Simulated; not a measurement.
CH4BrNaSi2 at 2 levels of theory: results, times and hardware

CH4BrNaSi2 has 9 atoms, and is taken here as neutral and with spin multiplicity 1. A run at the r²SCAN-D4/def2-SVP level (117 basis functions) finished in 2.4 s, on 2 threads of an Arm Neoverse V2. Every run below took under ten seconds.

Neighbour distances include: Na–Br 2.53 Å, Na–Si 2.86 Å, Si–C 1.76 to 1.88 Å, Si–H 1.47 Å. Single points, computed with an electronic-structure code. Hardware for each run: 2 threads of an Arm Neoverse V2.

Method     Basis                     Energy (hartree)  Wall time  Notes
r²SCAN-D4  def2-SVP (117 functions)  −3355.25331       2.4 s      no search from other starts
HF         STO-3G (54 functions)     −3315.41656       0.22 s

No cost ratio is given, since the runs differ in settings.

The r²SCAN-D4/def2-SVP run was launched with:
    dft run input.yaml --threads 2 --pin off --max-ram 4350MiB --events-out events.jsonl --progress --plain --runs-dir runs

Each time is the wall time of a single run on a shared host, where other jobs can slow it. The program was a development build of December 2026, and later builds may differ in speed. Unless noted, its times include a search for a lower state from other starts. The results hold for the settings shown, and need not be converged.
